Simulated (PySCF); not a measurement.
# How long does PBE0 take for C8H16NP?

C8H16NP (SMILES C=CP(C1CC1)N(C)CC) has 26 atoms, and is taken here as neutral and with spin multiplicity 1. An NMR calculation at the PBE0/pcSseg-1 level (257 basis functions) needed 68 s in PySCF, on 1 thread of an Arm Neoverse V2. Every run below took under five minutes.

Neighbour distances include: P–N 1.76 Å, C–P 1.83 Å, C–N 1.45 Å, C–C 1.34 to 1.52 Å. NMR calculations, run with PySCF 2.14.0 (with in-house routines). Settings: pcSseg-1 (257 functions); density fitting. Each run used 1 thread of an Arm Neoverse V2.
- PBE0 (continuum solvent, water): 68 s; mean C shielding 132.3 ppm, mean H shielding 28.85 ppm, HOMO–LUMO gap 5.39 eV
- ωB97X-D: 87 s; mean C shielding 132.2 ppm, mean H shielding 29.08 ppm, HOMO–LUMO gap 8.93 eV

No ratio is drawn from the two times, since the runs differ in settings.

Each time is the wall time of a single run on a shared host, where other jobs can slow it. The results hold for the settings shown, and need not be converged.
